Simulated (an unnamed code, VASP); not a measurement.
# What PBE and HSE06 cost for Ga3P2N

The system is a crystal of composition Ga3P2N. A run at the HSE06 level (6 atoms, 6×6×2 k mesh) needed 40 s in the unnamed code, on 4 threads of an Arm Neoverse V1.

Cell: 6 atoms, space group P3m1, edges of 3.648, 3.648 and 8.951 Å, angles of 90°, 90° and 120°, 17.20 Å³ per atom. Single points with forces and stress, run with the unnamed code. Settings: no spin polarisation. Each one ran with 4 threads of an Arm Neoverse V1.

| Method | Basis | k mesh | Gap (eV) | Pressure (GPa) | Largest force (eV/Å) | Wall time | Notes |
| --- | --- | --- | --- | --- | --- | --- | --- |
| PBE | PAW, 420 eV | 6×6×2 | none | 3.3 | 0.127 | 1.4 s |  |
| r²SCAN | PAW, 500 eV | 12×12×4 | none | 0.0 | 0.002 | 17 s | also bands on a path |
| HSE06 | PAW, 420 eV | 6×6×2 | none | 0.5 | 0.180 | 40 s |  |

At the same numerical settings on the same kind of machine, HSE06 took about 28 times as long as PBE. No ratio to PBE is drawn for r²SCAN, since the runs differ in settings.

The cell is the same as above. Single points with forces and stress, run with VASP 6.6.1. Settings: plane waves to 520 eV with PAW (Ga_d, N, P); no spin polarisation.

| Method | k mesh | Gap (eV) | Pressure (GPa) | Largest force (eV/Å) |
| --- | --- | --- | --- | --- |
| PBE | 12×12×4 | none | 3.2 | 0.133 |
| r²SCAN | 12×12×4 | none | 0.1 | 0.072 |
| HSE06 | 6×6×2 | none | 0.4 | 0.149 |

Starting cell: 6 atoms, space group P3m1, edges of 3.688, 3.688 and 9.050 Å, angles of 90°, 90° and 120°, 17.77 Å³ per atom. Relaxation of cell and atoms, computed with the unnamed code. Settings: plane waves to 500 eV with PAW; a 12×12×4 k mesh; no spin polarisation. r²SCAN took 68 s on 4 threads of an Arm Neoverse V1. Result: relaxed volume 17.20 Å³/atom, no gap.

The HSE06 (unnamed code) run was launched with `dft run input.yaml --threads 4 --pin off --max-ram 4608MiB --backend cpu --events-out ev --progress --plain --runs-dir out`.

Each time is the wall time of a single run on a shared host, where other jobs can slow it. The times of the unnamed code are those of a development build of December 2026. The results hold for the settings shown, and need not be converged.
